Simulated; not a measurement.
# How long does CCSD(T) take for C4H8B2FN?

C4H8B2FN (SMILES CB(C)B(F)CC#N) has 16 atoms, and is taken here as neutral and with spin multiplicity 1. A run at the CCSD(T)/def2-SVP level (152 basis functions) needed 46 s, on 4 threads of an Arm Neoverse V1. Every run below took under a minute.

Neighbour distances include: B–F 1.35 Å, C–N 1.17 Å, C–C 1.45 Å, B–C 1.57 to 1.61 Å. Single points, run with an electronic-structure code. Each one ran with 4 threads of an Arm Neoverse V1.

| Method | Basis | Energy (hartree) | Correlation energy (hartree) | Wall time | Notes |
| --- | --- | --- | --- | --- | --- |
| MP2 | def2-TZVPP (360 functions) | −360.87472 | −1.29485 | 11 s | 8 frozen orbitals |
| CCSD(T) | def2-SVP (152 functions) | −360.31489 | −1.14754 | 46 s | 8 frozen orbitals |

No ratio is drawn from the two times, since the runs differ in settings.

Another geometry was used too. Neighbour distances include: B–F 1.33 Å, C–N 1.14 Å, C–C 1.43 Å, B–C 1.58 to 1.61 Å. Single point, run with an electronic-structure code. Settings: def2-SVP (152 functions); no search from other starts. r²SCAN-D4 took 2.1 s on 4 threads of an Arm Neoverse V1. Result: energy −361.09736 hartree.

The CCSD(T)/def2-SVP run was launched with `dft run input.yaml --threads 4 --pin off --max-ram 7830MiB --events-out events.jsonl --progress --plain --runs-dir runs`.

Times are wall-clock times, each measured once on a shared host, where other jobs can slow it. The times of the program are those of a development build of December 2026. Unless noted, its times include a search for a lower state from other starts. The results hold for the settings shown, and need not be converged.
